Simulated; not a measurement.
# What PBE and r²SCAN cost for Cd3SnO

The system is a crystal of composition Cd3SnO. A run at the r²SCAN level (5 atoms, 6×10×6 k mesh) needed 2.1 min, on 1 thread of an Intel Xeon Platinum 8259CL (Cascade Lake). Every run below took under five minutes.

Cell: 5 atoms, space group Amm2, edges of 5.720, 3.321 and 5.721 Å, angles of 90°, 89° and 90°, 21.73 Å³ per atom. Single points with forces and stress, run with an electronic-structure code. Settings: a 6×10×6 k mesh; no spin polarisation. Each run used 1 thread of an Intel Xeon Platinum 8259CL (Cascade Lake).

| Method | Basis | Gap (eV) | Pressure (GPa) | Largest force (eV/Å) | Wall time | Notes |
| --- | --- | --- | --- | --- | --- | --- |
| PBE | PAW, 420 eV | none | 0.0 | 0.002 | 4.3 min | also bands on a path, DOS, Bader charges, populations and fields on a grid |
| r²SCAN | PAW, 500 eV | none | −2.4 | 0.110 | 2.1 min |  |

No cost ratio is given, since the runs differ in settings.

The r²SCAN run was launched with `dft run input.yaml --threads 1 --pin off --max-ram 2560MiB --backend cpu --events-out ev --progress --plain --runs-dir out`.

Each time is the wall time of a single run on a host shared with other jobs, which makes it rough. The program was a development build of December 2026, and later builds may differ in speed. The results hold for the settings shown, and need not be converged.
